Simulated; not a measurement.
# Cu4Te2: results and run times by method

Cu4Te2 has 6 atoms, and is taken here with a charge of +1 and with spin multiplicity 2. A run at the RPA@PBE/def2-TZVP level (280 basis functions) needed 26 s, on 4 threads of an Intel Xeon 6975P-C (Granite Rapids), building on an earlier run.

Neighbour distances: Cu–Te 2.47 to 2.69 Å, Cu–Cu 2.44 to 2.67 Å. Single points, run with an electronic-structure code. Settings: unrestricted. Hardware for each run: 4 threads of an Intel Xeon 6975P-C (Granite Rapids).

| Method | Basis | Energy (hartree) | Correlation energy (hartree) | Wall time | Notes |
| --- | --- | --- | --- | --- | --- |
| PBE-D4 | def2-SVP (176 functions) | −7096.17321 | – | 17 s | core potential; started from an earlier run |
| r²SCAN-D4 | def2-SVP (176 functions) | −7097.32843 | – | 11 s | no search from other starts; core potential; started from an earlier run |
| HF | STO-3G (126 functions) | −19576.15228 | – | 49 s | no search from other starts |
| PBE0-D4 | def2-SVP (176 functions) | −7096.21139 | – | 9.5 s | no search from other starts; core potential; started from an earlier run |
| MP2 | def2-TZVP (280 functions) | −7092.34209 | −2.64634 | 32 s | 44 frozen orbitals; no search from other starts; core potential; started from an earlier run |
| RPA@PBE | def2-TZVP (280 functions) | −7092.72687 | −3.28607 | 26 s | 44 frozen orbitals; no search from other starts; core potential; started from an earlier run |

No ratio to PBE-D4/def2-SVP is drawn for the higher levels, since the runs differ in settings. ⟨S²⟩ of the unrestricted determinant reaches 6.50, against 0.75 for a pure spin state.

The RPA@PBE/def2-TZVP run was launched with `dft run in.yaml --threads 4 --pin off --events-out ev --progress --plain --max-ram 4787MiB`.

Times are wall-clock times, each measured once on a shared host, where other jobs can slow it. The program was a development build of December 2026, and later builds may differ in speed. Unless noted, its times include a search for a lower state from other starts. The results hold for the settings shown, and need not be converged.
